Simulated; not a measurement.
# V2O5: results and run times by method

The system is a crystal of composition V2O5. A relaxation of the atoms at the r²SCAN level (14 atoms, 6×6×5 k mesh) took 33 s, on 4 threads of an AMD EPYC 9R45 (Zen 5).

Starting cell: 14 atoms, space group C2/c, edges of 6.472, 6.472 and 5.392 Å, angles of 102.7°, 102.7° and 42.8°, 10.66 Å³ per atom. Relaxations of the atoms, computed with an electronic-structure code. Further output: populations and field gradients. Settings: a 6×6×5 k mesh; no spin polarisation. Each run used 4 threads of an AMD EPYC 9R45 (Zen 5).

| Method | Basis | Gap (eV) | Wall time | Notes |
| --- | --- | --- | --- | --- |
| PBE | PAW, 420 eV | 1.37 | 18 s | also fields on a grid |
| r²SCAN | PAW, 500 eV | 1.65 | 33 s |  |

No ratio is drawn from the two times, since the runs differ in settings.

The r²SCAN run was launched with `dft run input.yaml --threads 4 --pin off --max-ram 8192MiB --backend cpu --events-out ev --progress --plain --runs-dir out`.

Times are wall-clock times, each measured once on a host shared with other jobs, which makes it rough. The times of the program are those of a development build of December 2026. Gaps are read on the k mesh, which can miss the band edges. The results hold for the settings shown, and need not be converged.
